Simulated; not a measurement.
How long does CCSD(T) take for CHClFGe?

CHClFGe (SMILES [F][Ge]=[CH]Cl) has 5 atoms, and is taken here as neutral and with spin multiplicity 2. A run at the CCSD(T)/def2-SVP level (83 basis functions) took 25 s, on 1 thread of an Arm Neoverse V1. Every run below took under a minute.

Neighbour distances: Ge–F 1.76 Å, Ge–C 1.97 Å, C–Cl 1.70 Å, C–H 1.10 Å. Single points, run with an electronic-structure code. Settings: unrestricted. Each run used 1 thread of an Arm Neoverse V1.

Method   Basis                       Energy (hartree)  Correlation energy (hartree)  Dipole (D)  Wall time  Notes
PBE0     def2-TZVPD (186 functions)  −2675.24652       –                             2.48        20 s       also forces
MP2      def2-TZVPP (166 functions)  −2673.61276       −0.80404                      –           14 s       16 frozen orbitals
CCSD(T)  def2-SVP (83 functions)     −2672.88880       −0.68081                      –           25 s       16 frozen orbitals

No ratio to PBE0/def2-TZVPD is drawn for MP2/def2-TZVPP or CCSD(T)/def2-SVP, since the runs differ in settings.

Another geometry was used too. Neighbour distances: Ge–F 1.81 Å, Ge–C 1.99 Å, C–Cl 1.68 Å, C–H 1.09 Å. Single point, computed with an electronic-structure code. Settings: def2-SVP (83 functions); unrestricted; no search from other starts. r²SCAN-D4 took 4.5 s on 1 thread of an Arm Neoverse V1. Result: energy −2675.10726 hartree.

The CCSD(T)/def2-SVP run was launched with:
    dft run input.yaml --threads 1 --pin off --max-ram 2610MiB --events-out events.jsonl --progress --plain --runs-dir runs

Times are wall-clock times, each measured once on a shared host, where other jobs can slow it. The program was a development build of December 2026, and later builds may differ in speed. Unless noted, its times include a search for a lower state from other starts. The results hold for the settings shown, and need not be converged.
